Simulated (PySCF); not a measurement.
The cost of calculations on AuH2OBr

AuH2OBr (SMILES [OH2+][Au-][Br]) has 5 atoms, and is taken here as neutral and with spin multiplicity 1. A run at the MP2/ANO-RCC-VDZP level (110 basis functions) took 55 s in PySCF, on 1 thread of an Arm Neoverse V1. Every run below took under five minutes.

Neighbour distances: Au–Br 2.34 Å, Au–O 2.17 Å, O–H 0.96 Å. Single points, run with PySCF 2.14.0.

Method  Basis                         Energy (hartree)  Correlation energy (hartree)  HOMO–LUMO gap (eV)  Dipole (D)  Wall time  Hardware                         Notes
BP86    def2-TZVP (131 functions)     −2786.83324       –                             3.15                7.30        63 s       1 thread, Intel Xeon at 2.7 GHz  core potential; also forces
PBE     def2-SVP (88 functions)       −2785.56900       –                             3.18                7.12        28 s       1 thread, Intel Xeon at 2.7 GHz  core potential; also forces
TPSS    def2-SVPD (115 functions)     −2785.89771       –                             3.29                7.34        57 s       1 thread, Intel Xeon at 2.7 GHz  core potential; also forces
HF      def2-SVP (88 functions)       −2782.91136       –                             11.07               8.60        13 s       1 thread, Intel Xeon at 2.7 GHz  core potential; also forces
PBE0    def2-SVP (88 functions)       −2785.61355       –                             5.31                7.58        41 s       1 thread, Intel Xeon at 2.7 GHz  core potential; also forces
TPSSh   def2-TZVP (131 functions)     −2786.28172       –                             4.11                7.59        76 s       1 thread, Intel Xeon at 2.7 GHz  core potential; also forces
MP2     ANO-RCC-VDZP (110 functions)  −21693.28628      −0.78173                      –                   –           55 s       1 thread, Arm Neoverse V1        40 frozen orbitals; sfX2C

At the same numerical settings on the same kind of machine, TPSSh/def2-TZVP took about 1.2 times as long as BP86/def2-TZVP. No ratio to BP86/def2-TZVP is drawn for TPSS/def2-SVPD, PBE0/def2-SVP or MP2/ANO-RCC-VDZP, since the runs differ in hardware or settings.

The MP2/ANO-RCC-VDZP run was launched with:
    OMP_NUM_THREADS=1 python job.py

Each time is the wall time of a single run on a host shared with other jobs, which makes it rough. Results belong to these settings; their convergence is not shown here.
